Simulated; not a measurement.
How long does CCSD(T) take for Ta2Se3?

Ta2Se3 has 5 atoms, and is taken here as neutral and with spin multiplicity 1. A run at the CCSD(T)/def2-SVP level (160 basis functions) finished in 3.0 min, on 4 threads of an Arm Neoverse V1, building on an earlier run. Every run below took under five minutes.

Neighbour distances: Ta–Ta 2.55 Å, Ta–Se 2.30 to 2.50 Å. Single points, run with an electronic-structure code. Settings: no search from other starts; core potential; started from an earlier run. Each one ran with 4 threads of an Arm Neoverse V1.

Method     Basis                      Energy (hartree)  Correlation energy (hartree)  HOMO–LUMO gap (eV)  Wall time  Notes
PBE-D4     def2-SVP (160 functions)   −7316.92315       –                             0.80                3.7 s
r²SCAN-D4  def2-TZVP (224 functions)  −7318.83593       –                             1.02                13 s
HF         def2-TZVP (224 functions)  −7312.34823       –                             7.11                23 s
PBE0-D4    def2-SVP (160 functions)   −7317.02725       –                             2.38                7.0 s
MP2        def2-TZVP (224 functions)  −7313.92931       −1.58103                      –                   19 s       27 frozen orbitals
CCSD(T)    def2-SVP (160 functions)   −7312.75550       −1.33708                      –                   3.0 min    27 frozen orbitals

No ratio to PBE-D4/def2-SVP is drawn for the higher levels, because of different settings or a start from an earlier run.

The CCSD(T)/def2-SVP run was launched with:
    dft run in.yaml --threads 4 --pin off --events-out ev --progress --plain --max-ram 4787MiB

Times are wall-clock times, each measured once on a host shared with other jobs, which makes it rough. The times of the program are those of a development build of December 2026. Results belong to these settings; their convergence is not shown here.
